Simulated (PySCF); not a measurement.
# C3H7BrO3Si: results and run times by method

C3H7BrO3Si (SMILES COC1CO[SiH](Br)O1) has 15 atoms, and is taken here as neutral and with spin multiplicity 1. A run at the B3LYP/def2-SVPD level (250 basis functions) finished in 64 s in PySCF, on 1 thread of an Intel Xeon at 2.5 GHz. Every run below took under five minutes.

Neighbour distances include: Si–Br 2.21 Å, Si–O 1.66 to 1.67 Å, C–O 1.38 to 1.42 Å, C–C 1.54 Å. Single points, run with PySCF 2.14.0 (with in-house routines). Settings: density fitting. Each one ran with 1 thread of an Intel Xeon at 2.5 GHz.
- B3LYP (def2-SVPD, 250 functions; continuum solvent, chloroform): 64 s; energy −3207.37771 hartree, HOMO–LUMO gap 7.75 eV, dipole 2.64 D
- CAM-B3LYP (def2-SVP, 169 functions; continuum solvent, water): 35 s; energy −3207.29748 hartree, HOMO–LUMO gap 11.24 eV, dipole 2.80 D

No cost ratio is given, since the runs differ in settings.

Times are wall-clock times, each measured once on a host shared with other jobs, which makes it rough. Results belong to these settings; their convergence is not shown here.
